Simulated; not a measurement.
# The cost of calculations on LaAs2

The system is a crystal of composition LaAs2. A relaxation of cell and atoms at the r²SCAN+rVV10 level (6 atoms, 4×4×4 k mesh) took 2.5 min, on 2 threads of an Intel Xeon at 2.7 GHz. Every run below took under five minutes.

Starting cell: 6 atoms, space group Immm, edges of 5.541, 5.732 and 5.303 Å, angles of 90°, 28.07 Å³ per atom. Relaxation of cell and atoms, computed with an electronic-structure code. Settings: plane waves to 500 eV with PAW; a 4×4×4 k mesh; no spin polarisation. r²SCAN+rVV10 took 2.5 min on 2 threads of an Intel Xeon at 2.7 GHz. Result: relaxed volume 28.96 Å³/atom, no gap.

Starting cell: 6 atoms, edges of 5.548, 5.777 and 5.310 Å, angles of 90.7°, 91.2° and 88.8°, 28.35 Å³ per atom. Relaxation of cell and atoms, run with an electronic-structure code. Further output: fields on a grid. Settings: plane waves to 420 eV with PAW; a 4×4×4 k mesh; no spin polarisation. PBEsol took 4.4 min on 2 threads of an Intel Xeon at 2.7 GHz. Result: relaxed volume 26.47 Å³/atom, no gap.

The r²SCAN+rVV10 run was launched with `dft run input.yaml --threads 2 --pin off --max-ram 2211MiB --backend cpu --events-out ev --progress --plain --runs-dir out`.

Times are wall-clock times, each measured once on a host shared with other jobs, which makes it rough. The program was a development build of December 2026, and later builds may differ in speed. The results hold for the settings shown, and need not be converged.
